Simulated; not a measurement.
What PBE and RPA@PBE cost for Hf2H8O8

Hf2H8O8 has 18 atoms, and is taken here as neutral and with spin multiplicity 1. A run at the RPA@PBE/def2-TZVP level (376 basis functions) needed 4.7 s, on one NVIDIA H100 GPU and 2 threads of an AMD EPYC 7R13 (Zen 3), building on an earlier run.

Neighbour distances: Hf–Hf 3.65 Å, Hf–O 1.95 to 2.19 Å, O–H 0.96 to 0.97 Å. Single points, run with an electronic-structure code. Settings: no search from other starts; core potential. Hardware for each run: one NVIDIA H100 GPU and 2 threads of an AMD EPYC 7R13 (Zen 3).

Method        Basis                       Energy (hartree)  Correlation energy (hartree)  HOMO–LUMO gap (eV)  Dipole (D)  Wall time  Notes
BLYP-D4       def2-TZVP (376 functions)   −703.41238        –                             5.59                –           2.4 s      started from an earlier run
PBE-D4        def2-TZVP (376 functions)   −702.93080        –                             5.69                1.90        3.4 s      started from an earlier run; also forces
r²SCAN-D4     def2-TZVP (376 functions)   −703.28326        –                             6.56                –           4.5 s      started from an earlier run
HF            def2-mTZVP (288 functions)  −699.28107        –                             –                   –           2.6 s
CAM-B3LYP-D4  def2-TZVP (376 functions)   −703.27054        –                             10.25               –           2.9 s      started from an earlier run
PBE0-D4       def2-TZVP (376 functions)   −702.84888        –                             8.09                –           2.5 s      started from an earlier run
ωB97M-V       def2-TZVP (376 functions)   −703.18955        –                             11.71               1.98        6.0 s      started from an earlier run; also forces
RPA@PBE       def2-TZVP (376 functions)   −702.96831        −3.73725                      –                   –           4.7 s      8 frozen orbitals; started from an earlier run

No ratio to PBE-D4/def2-TZVP is drawn for the higher levels, because of different settings or a start from an earlier run. A busy host probably lengthened several of these runs.

The RPA@PBE/def2-TZVP run was launched with:
    dft run in.yaml --threads 2 --pin off --events-out ev --progress --plain --max-ram 20480MiB --backend cuda --devices 0, --max-vram 18GiB

Each time is the wall time of a single run on a shared host, where other jobs can slow it. Other jobs may have used the GPU too. The program was a development build of December 2026, and later builds may differ in speed. Results belong to these settings; their convergence is not shown here.
